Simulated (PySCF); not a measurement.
# C8H12BF: results and run times by method

C8H12BF (SMILES C=CC=CC(F)=CB(C)C) has 22 atoms, and is taken here as neutral and with spin multiplicity 1. A run at the PBE0/def2-SVP level (200 basis functions) took 16 s in PySCF, on 1 thread of an Arm Neoverse V1. Every run below took under a minute.

Neighbour distances: C–F 1.36 Å, C–C 1.33 to 1.45 Å, B–C 1.55 to 1.58 Å, C–H 1.08 to 1.09 Å. Single point, run with PySCF 2.14.0 (with in-house routines). Settings: def2-SVP (200 functions); density fitting. PBE0 took 16 s on 1 thread of an Arm Neoverse V1. Result: energy −435.89369 hartree, HOMO–LUMO gap 4.62 eV, dipole 2.23 D.

The geometry is the same as above. NMR calculation, run with PySCF 2.14.0 (with in-house routines). Settings: 6-31G* (164 functions); density fitting. KT2 took 45 s on 1 thread of an Arm Neoverse V1. Result: mean C shielding 100.4 ppm, mean H shielding 28.96 ppm, HOMO–LUMO gap 2.88 eV.

Each time is the wall time of a single run on a host shared with other jobs, which makes it rough. The results hold for the settings shown, and need not be converged.
